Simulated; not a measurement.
# What PBE and CCSD(T) cost for C7H9CoGeO4

C7H9CoGeO4 has 22 atoms, and is taken here as neutral and with spin multiplicity 1. A run at the CCSD(T)/def2-SVP level (262 basis functions) took 10 s, on one NVIDIA H100 GPU and 2 threads of an AMD EPYC 7R13 (Zen 3), building on an earlier run. Every run below took under a minute.

Neighbour distances include: Co–Ge 2.46 Å, Ge–C 1.96 Å, Co–C 1.77 to 1.78 Å, C–O 1.15 Å. Single points, computed with an electronic-structure code. Settings: no search from other starts. Each one ran with one NVIDIA H100 GPU and 2 threads of an AMD EPYC 7R13 (Zen 3).

| Method | Basis | Energy (hartree) | Correlation energy (hartree) | HOMO–LUMO gap (eV) | Dipole (D) | Wall time | Notes |
| --- | --- | --- | --- | --- | --- | --- | --- |
| PBE-D4 | def2-SVP (262 functions) | −4030.96696 | – | 4.11 | – | 1.6 s | started from an earlier run |
| r²SCAN-D4 | def2-TZVP (488 functions) | −4032.93376 | – | 4.39 | 1.96 | 3.1 s | density fitting; started from an earlier run; also forces |
| HF | 6-31G (171 functions) | −4025.54584 | – | 10.42 | – | 1.7 s |  |
| B3LYP-D4 | 6-31G (171 functions) | −4032.33665 | – | 5.69 | – | 2.1 s |  |
| HSE06-D4 | def2-TZVP (488 functions) | −4032.02909 | – | 5.66 | – | 2.3 s | density fitting; started from an earlier run |
| PBE0-D4 | def2-SVP (262 functions) | −4030.95305 | – | 6.41 | – | 2.4 s | started from an earlier run |
| B2PLYP | def2-TZVP (488 functions) | −4032.30490 | – | – | – | 3.1 s | 25 frozen orbitals; density fitting; started from an earlier run |
| MP2 | def2-TZVP (488 functions) | −4029.88014 | −3.27457 | – | – | 4.4 s | 25 frozen orbitals; started from an earlier run |
| RPA@PBE | def2-TZVP (488 functions) | −4030.96351 | −4.60010 | – | – | 4.8 s | 25 frozen orbitals; started from an earlier run |
| CCSD(T) | def2-SVP (262 functions) | −4028.12006 | −2.64206 | – | – | 10 s | 25 frozen orbitals; started from an earlier run |

No ratio to PBE-D4/def2-SVP is drawn for the higher levels, because of different settings or a start from an earlier run.

The CCSD(T)/def2-SVP run was launched with `dft run in.yaml --threads 2 --pin off --events-out ev --progress --plain --max-ram 22528MiB --backend cuda --devices 0, --max-vram 18GiB`.

Each time is the wall time of a single run on a shared host, where other jobs can slow it. Other jobs may have used the GPU too. The program was a development build of December 2026, and later builds may differ in speed. Results belong to these settings; their convergence is not shown here.
